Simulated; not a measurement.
# NbCuO2: results and run times by method

The system is a crystal of composition NbCuO2. A run at the r²SCAN+U level (4 atoms, 7×7×7 k mesh) needed 29 s, on 4 threads of an AMD EPYC 7R43 (Zen 3).

Cell: 4 atoms, space group R-3m, edges of 5.781 Å, angles of 30.4°, 10.99 Å³ per atom. Single points with forces, stress and populations, run with an electronic-structure code. Settings: a 7×7×7 k mesh; spin-polarised.
- PBEsol+U (plane waves to 420 eV with PAW; U = 3 eV on Nb; total moment held): 2.9 s on 2 threads of an Arm Neoverse V2; no gap, pressure 10.0 GPa, largest force 1.903 eV/Å, net moment 0.00 μB
- r²SCAN+U (plane waves to 500 eV with PAW; U = 2 eV on Nb; also fields on a grid): 29 s on 4 threads of an AMD EPYC 7R43 (Zen 3); no gap, pressure 21.0 GPa, largest force 2.012 eV/Å, net moment 1.85 μB

No cost ratio is given, since the runs differ in hardware and settings. The forces show that the atoms are well away from equilibrium.

The r²SCAN+U run was launched with `dft run input.yaml --threads 4 --pin off --max-ram 6144MiB --backend cpu --events-out ev --progress --plain --runs-dir out`.

Times are wall-clock times, each measured once on a host shared with other jobs, which makes it rough. The program was a development build of December 2026, and later builds may differ in speed. With spin, its times can include a search for a lower state. The results hold for the settings shown, and need not be converged.
